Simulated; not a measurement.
# The cost of calculations on C6H12O3

C6H12O3 has 21 atoms, and is taken here with a charge of +1 and with spin multiplicity 2. A run at the RPA@PBE/def2-SVP level (186 basis functions) needed 11 s, on 8 threads of an Intel Xeon Platinum 8259CL (Cascade Lake).

Neighbour distances: C–O 1.23 to 1.47 Å, C–C 1.49 to 1.52 Å, C–H 1.10 to 1.12 Å. Single points, computed with an electronic-structure code. Settings: def2-SVP (186 functions); unrestricted. Each run used 8 threads of an Intel Xeon Platinum 8259CL (Cascade Lake).

| Method | Energy (hartree) | Correlation energy (hartree) | Wall time | Notes |
| --- | --- | --- | --- | --- |
| PBE | −460.32476 | – | 5.7 s |  |
| SVWN5 | −457.08331 | – | 3.3 s |  |
| r²SCAN | −460.61139 | – | 8.7 s |  |
| HF | −458.11707 | – | 8.4 s |  |
| B3LYP | −460.86043 | – | 5.1 s |  |
| PBE0-D4 | −460.34710 | – | 4.8 s |  |
| ωB97M-V | −460.63435 | – | 29 s |  |
| B2PLYP | −460.36293 | – | 13 s | 9 frozen orbitals |
| MP2 | −459.44392 | −1.32685 | 8.1 s | 9 frozen orbitals |
| RPA@PBE | −460.23211 | −2.25382 | 11 s | 9 frozen orbitals |

No ratio to PBE is drawn for the higher levels, because of searches for a lower state.

The RPA@PBE run was launched with `dft run in.yaml --threads 8 --pin off --max-ram 17400MiB --events-out events.jsonl --progress --plain --runs-dir runs`.

Each time is the wall time of a single run on a shared host, where other jobs can slow it. The program was a development build of December 2026, and later builds may differ in speed. Unless noted, its times include a search for a lower state from other starts. Results belong to these settings; their convergence is not shown here.
